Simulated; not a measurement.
# The cost of calculations on C4H8Si

C4H8Si (SMILES C#CC(C)[SiH3]) has 13 atoms, and is taken here as neutral and with spin multiplicity 3, which need not be its ground state. A run at the ωB97X/6-31G* level (90 basis functions) finished in 5.5 s, on 4 threads of an Arm Neoverse V1. Every run below took under a minute.

Neighbour distances: Si–C 1.92 Å, C–C 1.20 to 1.53 Å, Si–H 1.46 to 1.47 Å, C–H 1.05 to 1.10 Å. Single point, computed with an electronic-structure code. Settings: def2-SVP (114 functions); unrestricted; no search from other starts. r²SCAN-D4 took 14 s on 2 threads of an Intel Xeon at 2.5 GHz (Skylake/Cascade Lake). Result: energy −446.11619 hartree.

Another geometry was used too. Neighbour distances: Si–C 1.82 Å, C–C 1.15 to 1.47 Å, Si–H 1.42 to 1.43 Å, C–H 1.02 to 1.05 Å. The geometry need not be a minimum. Single point with forces, computed with an electronic-structure code. Settings: 6-31G* (90 functions); unrestricted. ωB97X took 5.5 s on 4 threads of an Arm Neoverse V1. Result: energy −446.32336 hartree, dipole 0.72 D.

The ωB97X/6-31G* run was launched with `dft run in.yaml --threads 4 --pin off --events-out ev --progress --plain --max-ram 10444MiB`.

Each time is the wall time of a single run on a shared host, where other jobs can slow it. The program was a development build of December 2026, and later builds may differ in speed. Unless noted, its times include a search for a lower state from other starts. Results belong to these settings; their convergence is not shown here.
